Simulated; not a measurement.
# Timings for ZnH2SO5: PBE, HSE06 and more

The system is a crystal of composition ZnH2SO5. A run at the HSE06 level (18 atoms, 4×4×2 k mesh) needed 31 s, on one NVIDIA H100 GPU and 4 threads of an AMD EPYC 7R13 (Zen 3).

Cell: 18 atoms, space group C2/c, edges of 5.148, 5.148 and 7.496 Å, angles of 107°, 107° and 97°, 9.84 Å³ per atom. Single points with forces, stress and bands on a path, computed with an electronic-structure code. Settings: no spin polarisation. Each run used one NVIDIA H100 GPU and 4 threads of an AMD EPYC 7R13 (Zen 3).

| Method | Basis | k mesh | Gap (eV) | Pressure (GPa) | Largest force (eV/Å) | Wall time | Notes |
| --- | --- | --- | --- | --- | --- | --- | --- |
| PBE | PAW, 420 eV | 6×6×4 | 4.61 | 6.2 | 0.629 | 7.5 s |  |
| r²SCAN | PAW, 500 eV | 6×6×4 | 5.25 | 0.0 | 0.003 | 4.0 s |  |
| HSE06 | PAW, 420 eV | 4×4×2 | 6.63 | −0.2 | 0.520 | 31 s | also fields on a grid |
| PBE0 | PAW, 420 eV | 4×4×2 | 7.39 | −0.4 | 0.524 | 53 s |  |

No ratio to PBE is drawn for r²SCAN, HSE06 or PBE0, since the runs differ in settings.

Starting cell: 18 atoms, space group C2/c, edges of 5.227, 5.227 and 7.643 Å, angles of 106.2°, 106.2° and 98.3°, 10.39 Å³ per atom. Relaxation of cell and atoms, computed with an electronic-structure code. Settings: plane waves to 500 eV with PAW; a 6×6×4 k mesh; no spin polarisation. r²SCAN took 38 s on one NVIDIA H100 GPU and 4 threads of an AMD EPYC 7R13 (Zen 3). Result: relaxed volume 9.84 Å³/atom, gap 5.25 eV.

Each time is the wall time of a single run on a shared host, where other jobs can slow it. Other jobs may have used the GPU too. The times of the program are those of a development build of December 2026. Gaps are read on the k mesh, which can miss the band edges. The results hold for the settings shown, and need not be converged.
